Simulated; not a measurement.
# Si4H15: results and run times by method

Si4H15 has 19 atoms, and is taken here with a charge of +1 and with spin multiplicity 1. A geometry optimisation at the PBE0-D4/def2-TZVP level (238 basis functions) took 2.4 min, on 4 threads of an Intel Xeon Platinum 8488C (Sapphire Rapids).

Neighbour distances at the start: Si–H 1.49 to 1.64 Å. No bond of normal length joins Si2H7, SiH4 and SiH4, which come within 2.57 Å. Geometry optimisations, computed with an electronic-structure code.

| Method | Basis | Energy (hartree) | Wall time | Hardware |
| --- | --- | --- | --- | --- |
| PBE-D4 | def2-SVP (147 functions) | −1165.60791 | 2.4 min | 4 threads, Intel Xeon at 2.5 GHz (Skylake/Cascade Lake) |
| HF | 6-31G* (106 functions) | −1164.05851 | 79 s | 4 threads, Intel Xeon at 2.5 GHz (Skylake/Cascade Lake) |
| PBE0-D4 | def2-TZVP (238 functions) | −1166.15798 | 2.4 min | 4 threads, Intel Xeon Platinum 8488C (Sapphire Rapids) |

No ratio to PBE-D4/def2-SVP is drawn for PBE0-D4/def2-TZVP, since the runs differ in hardware and settings.

The PBE0-D4/def2-TZVP run was launched with `dft run input.yaml --threads 4 --pin off --max-ram 10240MiB --backend cpu --events-out ev --progress --plain --runs-dir out`.

Times are wall-clock times, each measured once on a host shared with other jobs, which makes it rough. The times of the program are those of a development build of December 2026. Unless noted, its times include a search for a lower state from other starts. Results belong to these settings; their convergence is not shown here.
